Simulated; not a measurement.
# The cost of calculations on CH6ClNSi

CH6ClNSi has 10 atoms, and is taken here with a charge of −1 and with spin multiplicity 2. A run at the MP2/def2-SVP level (94 basis functions) needed 1.8 s, on 1 thread of an Arm Neoverse V2.

Neighbour distances include: Si–Cl 2.55 Å, Si–N 1.87 Å, Si–C 1.93 Å, Si–H 1.52 Å. Single points, run with an electronic-structure code. Settings: def2-SVP (94 functions); unrestricted. Each one ran with 1 thread of an Arm Neoverse V2.

| Method | Energy (hartree) | Correlation energy (hartree) | Wall time | Notes |
| --- | --- | --- | --- | --- |
| PBE | −845.42816 | – | 4.2 s |  |
| HF | −843.96271 | – | 1.5 s |  |
| B3LYP | −845.93348 | – | 4.8 s |  |
| MP2 | −844.51303 | −0.55032 | 1.8 s | 12 frozen orbitals |

No ratio to PBE is drawn for B3LYP or MP2, because of searches for a lower state.

The MP2 run was launched with `dft run molecule.yaml --threads 1 --pin off --max-ram 3480MiB --events-out events.jsonl --progress --plain --runs-dir runs`.

Times are wall-clock times, each measured once on a host shared with other jobs, which makes it rough. The times of the program are those of a development build of December 2026. Unless noted, its times include a search for a lower state from other starts. The results hold for the settings shown, and need not be converged.
